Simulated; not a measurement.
# C5H5BrN2: results and run times by method

C5H5BrN2 (SMILES C=Cc1cn[nH]c1Br) has 13 atoms, and is taken here as neutral and with spin multiplicity 1. A run at the CCSD(T)/def2-SVP level (155 basis functions) needed 4.6 min, on 2 threads of an AMD EPYC (Zen 3). Every run below took under five minutes.

Neighbour distances include: C–Br 1.87 Å, N–N 1.34 Å, C–N 1.33 to 1.36 Å, C–C 1.34 to 1.46 Å. Single points, computed with an electronic-structure code. Each run used 2 threads of an AMD EPYC (Zen 3).

| Method | Basis | Energy (hartree) | Correlation energy (hartree) | Wall time | Notes |
| --- | --- | --- | --- | --- | --- |
| MP2 | def2-TZVPP (335 functions) | −2875.09149 | −1.47433 | 66 s | 16 frozen orbitals |
| CCSD(T) | def2-SVP (155 functions) | −2874.26132 | −1.29779 | 4.6 min | 16 frozen orbitals |

No cost ratio is given, since the runs differ in settings.

Another geometry was used too. Neighbour distances include: C–Br 1.87 Å, N–N 1.33 Å, C–N 1.31 to 1.35 Å, C–C 1.33 to 1.44 Å. Single point, computed with an electronic-structure code. Settings: def2-SVP (155 functions); no search from other starts. r²SCAN-D4 took 8.7 s on 2 threads of an AMD EPYC (Zen 3). Result: energy −2876.44401 hartree, HOMO–LUMO gap 4.44 eV.

The CCSD(T)/def2-SVP run was launched with `dft run input.yaml --threads 2 --pin off --max-ram 5220MiB --events-out events.jsonl --progress --plain --runs-dir runs`.

Each time is the wall time of a single run on a shared host, where other jobs can slow it. The program was a development build of December 2026, and later builds may differ in speed. Unless noted, its times include a search for a lower state from other starts. The results hold for the settings shown, and need not be converged.
